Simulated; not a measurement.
# What HF and r²SCAN cost for C4H9AlSi

C4H9AlSi (SMILES C#C[CH]([SiH3])[AlH][CH3]) has 15 atoms, and is taken here as neutral and with spin multiplicity 1. A run at the r²SCAN-D4/def2-SVP level (137 basis functions) took 1.6 s, on 2 threads of an Intel Xeon 6975P-C (Granite Rapids).

Neighbour distances include: Si–C 1.91 Å, Al–C 1.99 to 2.01 Å, C–C 1.20 to 1.44 Å, Si–H 1.47 Å. Single points, computed with an electronic-structure code. Each one ran with 2 threads of an Intel Xeon 6975P-C (Granite Rapids).

| Method | Basis | Energy (hartree) | HOMO–LUMO gap (eV) | Wall time | Notes |
| --- | --- | --- | --- | --- | --- |
| r²SCAN-D4 | def2-SVP (137 functions) | −689.24947 | 4.27 | 1.6 s | no search from other starts |
| HF | STO-3G (47 functions) | −679.42211 | – | 0.20 s |  |

No cost ratio is given, since the runs differ in settings.

The r²SCAN-D4/def2-SVP run was launched with `dft run input.yaml --threads 2 --pin off --max-ram 5220MiB --events-out events.jsonl --progress --plain --runs-dir runs`.

Times are wall-clock times, each measured once on a shared host, where other jobs can slow it. The times of the program are those of a development build of December 2026. Unless noted, its times include a search for a lower state from other starts. Results belong to these settings; their convergence is not shown here.
